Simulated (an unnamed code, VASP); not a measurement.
# NaSi15C15 at 3 levels of theory: results, times and hardware

The system is a supercell of composition NaSi15C15 with a charge of +1 per cell. A run at the HSE06 level (31 atoms, 1×1×1 shifted k mesh) took 3.6 min in VASP, with 1 MPI rank on an Intel Xeon Platinum 8488C (Sapphire Rapids).

Cell: 31 atoms, edges of 6.188, 6.188 and 10.129 Å, angles of 90°, 90° and 120°, 10.83 Å³ per atom. Single points with forces and stress, computed with VASP 6.6.1. Settings: no spin polarisation.

| Method | Basis | k mesh | Largest force (eV/Å) | Wall time | Hardware | Notes |
| --- | --- | --- | --- | --- | --- | --- |
| PBE | PAW (C, Na_pv, Si), 520 eV | 1×1×1 | 2.830 | 66 s | 1 MPI rank, Intel Xeon 6975P-C (Granite Rapids) |  |
| r²SCAN | PAW (C, Na_pv, Si), 580 eV | 1×1×1 shifted | 0.177 | 3.4 min | 1 MPI rank, Intel Xeon Platinum 8488C (Sapphire Rapids) | symmetry off |
| HSE06 | PAW (C, Na_pv, Si), 520 eV | 1×1×1 shifted | 0.243 | 3.6 min | 1 MPI rank, Intel Xeon Platinum 8488C (Sapphire Rapids) | PRECFOCK = Fast; symmetry off; also fields on a grid |

No ratio to PBE is drawn for r²SCAN or HSE06, since the runs differ in hardware and settings. The times of r²SCAN and HSE06 include a first step with PBE, which took 63 s and 59 s.

The cell is the same as above. Single points with forces, run with the unnamed code. Settings: a 1×1×1 shifted k mesh; no spin polarisation. Each run used one NVIDIA H100 GPU and 2 threads of an AMD EPYC 7R13 (Zen 3).

| Method | Basis | Gap (eV) | Largest force (eV/Å) |
| --- | --- | --- | --- |
| PBE | PAW (an earlier set), 550 eV | 0.83 | 0.014 |
| r²SCAN | PAW (an earlier set), 500 eV | 0.99 | 0.173 |

Each step of the HSE06 run was launched with `mpirun -np 1 vasp_std > vasp.out`.

Each time is the wall time of a single run on a host shared with other jobs, which makes it rough. The unnamed code was a development build of December 2026. Gaps lie between the cell's highest filled and lowest empty level on the k mesh. The 1×1×1 mesh is coarse, and a denser one would cost more. Results belong to these settings; their convergence is not shown here.
